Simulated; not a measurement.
# The cost of calculations on C4H7ClN2Si

C4H7ClN2Si (SMILES CCC(C#N)=N[SiH2]Cl) has 15 atoms, and is taken here as neutral and with spin multiplicity 1. A run at the CCSD(T)/def2-SVP level (155 basis functions) finished in 46 s, on 4 threads of an Arm Neoverse V1. Every run below took under a minute.

Neighbour distances include: Si–Cl 2.07 Å, Si–N 1.75 Å, C–N 1.16 to 1.27 Å, C–C 1.47 to 1.54 Å. Single points, computed with an electronic-structure code. Hardware for each run: 4 threads of an Arm Neoverse V1.

| Method | Basis | Energy (hartree) | Correlation energy (hartree) | Wall time | Notes |
| --- | --- | --- | --- | --- | --- |
| MP2 | def2-TZVPP (368 functions) | −1014.38977 | −1.34160 | 14 s | 16 frozen orbitals |
| CCSD(T) | def2-SVP (155 functions) | −1013.66651 | −1.18337 | 46 s | 16 frozen orbitals |

No ratio is drawn from the two times, since the runs differ in settings.

Another geometry was used too. Neighbour distances include: Si–Cl 2.02 Å, Si–N 1.71 Å, C–N 1.15 to 1.26 Å, C–C 1.43 to 1.53 Å. Single point, computed with an electronic-structure code. Settings: def2-SVP (155 functions); no search from other starts. r²SCAN-D4 took 2.3 s on 4 threads of an Arm Neoverse V1. Result: energy −1015.21402 hartree.

The CCSD(T)/def2-SVP run was launched with `dft run input.yaml --threads 4 --pin off --max-ram 7830MiB --events-out events.jsonl --progress --plain --runs-dir runs`.

Each time is the wall time of a single run on a host shared with other jobs, which makes it rough. The program was a development build of December 2026, and later builds may differ in speed. Unless noted, its times include a search for a lower state from other starts. Results belong to these settings; their convergence is not shown here.
